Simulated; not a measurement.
# How long does r²SCAN take for SrSnS3?

The system is a crystal of composition SrSnS3. A run at the r²SCAN level (20 atoms, 4×7×2 k mesh) took 3.3 min, on 1 thread of an Arm Neoverse V2. Every run below took under five minutes.

Cell: 20 atoms, space group Pnma, edges of 8.307, 3.893 and 14.205 Å, angles of 90°, 22.97 Å³ per atom. Single points with forces and stress, run with an electronic-structure code. Settings: no spin polarisation.

| Method | Basis | k mesh | Gap (eV) | Pressure (GPa) | Largest force (eV/Å) | Wall time | Hardware | Notes |
| --- | --- | --- | --- | --- | --- | --- | --- | --- |
| PBE | PAW, 420 eV | 2×4×2 | 0.96 | 1.5 | 0.225 | 27 s | 1 thread, Intel Xeon Platinum 8488C (Sapphire Rapids) |  |
| r²SCAN | PAW, 500 eV | 4×7×2 | 1.12 | 0.0 | 0.021 | 3.3 min | 1 thread, Arm Neoverse V2 | also populations and field gradients |

No ratio is drawn from the two times, since the runs differ in hardware and settings.

The r²SCAN run was launched with `dft run input.yaml --threads 1 --pin off --max-ram 2560MiB --backend cpu --events-out ev --progress --plain --runs-dir out`.

Times are wall-clock times, each measured once on a host shared with other jobs, which makes it rough. The program was a development build of December 2026, and later builds may differ in speed. Gaps are read on the k mesh, which can miss the band edges. The results hold for the settings shown, and need not be converged.
